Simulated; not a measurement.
# What PBE and PBE0 cost for CrOF4

CrOF4 has 6 atoms, and is taken here as neutral and with spin multiplicity 3, which need not be its ground state. A run at the PBE0-D4/def2-TZVP level (200 basis functions) needed 8.5 s, on 4 threads of an Arm Neoverse V1.

Neighbour distances: Cr–F 1.72 Å, Cr–O 1.52 Å. Single points, computed with an electronic-structure code. Settings: def2-TZVP (200 functions); unrestricted; no search from other starts. Each run used 4 threads of an Arm Neoverse V1.
- PBE-D4 (started from an earlier run): 4.7 s; energy −1518.67528 hartree
- r²SCAN-D4 (started from an earlier run): 12 s; energy −1519.10782 hartree
- PBE0-D4: 8.5 s; energy −1518.58146 hartree

No ratio to PBE-D4 is drawn for r²SCAN-D4 or PBE0-D4, because of different settings or a start from an earlier run.

The PBE0-D4 run was launched with `dft run in.yaml --threads 4 --pin off --events-out ev --progress --plain --max-ram 3916MiB`.

Each time is the wall time of a single run on a shared host, where other jobs can slow it. The program was a development build of December 2026, and later builds may differ in speed. Results belong to these settings; their convergence is not shown here.
